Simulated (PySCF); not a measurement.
# Timings for CeH3S3: r²SCAN and CAM-B3LYP

CeH3S3 has 7 atoms, and is taken here with a charge of −1 and with spin multiplicity 1. A run at the CAM-B3LYP level (100 basis functions) finished in 7.3 s in PySCF, on 2 threads of an Arm Neoverse V1, building on an earlier run.

Neighbour distances: Ce–S 2.93 Å, S–H 1.35 Å. Single points with forces, computed with PySCF 2.14.0. Settings: Ce lcecp-0-SVP with ECP48, S def2-SVP, H def2-SVP (100 functions); density fitting; 2 f electrons in the core, outside the multiplicity; started from an earlier run. Each one ran with 2 threads of an Arm Neoverse V1.

| Method | Energy (hartree) | HOMO–LUMO gap (eV) | Wall time |
| --- | --- | --- | --- |
| r²SCAN | −1222.82322 | 3.63 | 7.3 s |
| CAM-B3LYP | −1222.88003 | 6.43 | 7.3 s |

No ratio is drawn from the two times, because of a start from an earlier run.

The CAM-B3LYP run was launched with `OMP_NUM_THREADS=2 python run.py`.

Times are wall-clock times, each measured once on a shared host, where other jobs can slow it. The results hold for the settings shown, and need not be converged.
